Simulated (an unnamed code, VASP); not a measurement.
# Timings for In4As3N: PBE, HSE06 and more

The system is a crystal of composition In4As3N. A run at the HSE06 level (8 atoms, 4×4×2 k mesh) took 3.0 min in the unnamed code, on 4 threads of an Arm Neoverse V2.

Cell: 8 atoms, space group P-4m2, edges of 4.136, 4.136 and 11.525 Å, angles of 90°, 24.65 Å³ per atom. Single points with forces, stress, bands on a path and fields on a grid, run with the unnamed code. Settings: no spin polarisation. Hardware for each run: 4 threads of an Arm Neoverse V2.
- PBE (plane waves to 420 eV with PAW; 6×6×2 mesh): 25 s; no gap, pressure 2.3 GPa, largest force 0.016 eV/Å
- r²SCAN (plane waves to 500 eV with PAW; 6×6×2 mesh): 18 s; no gap, pressure 0.0 GPa, largest force 0.004 eV/Å
- HSE06 (plane waves to 420 eV with PAW; 4×4×2 mesh): 3.0 min; no gap, pressure 0.0 GPa, largest force 0.034 eV/Å

No ratio to PBE is drawn for r²SCAN or HSE06, since the runs differ in settings.

Starting cell: 8 atoms, space group P-4m2, edges of 4.182, 4.182 and 11.692 Å, angles of 90°, 25.56 Å³ per atom. Relaxation of cell and atoms, run with VASP 6.6.1. Settings: plane waves to 660 eV with PAW (As, In_d, N); a 6×6×2 k mesh; no spin polarisation; r²SCAN. Result: relaxed volume 24.69 Å³/atom, no gap.

The HSE06 run was launched with `dft run input.yaml --threads 4 --pin off --max-ram 6451MiB --backend cpu --events-out ev --progress --plain --runs-dir out`.

Each time is the wall time of a single run on a host shared with other jobs, which makes it rough. The times of the unnamed code are those of a development build of December 2026. The results hold for the settings shown, and need not be converged.
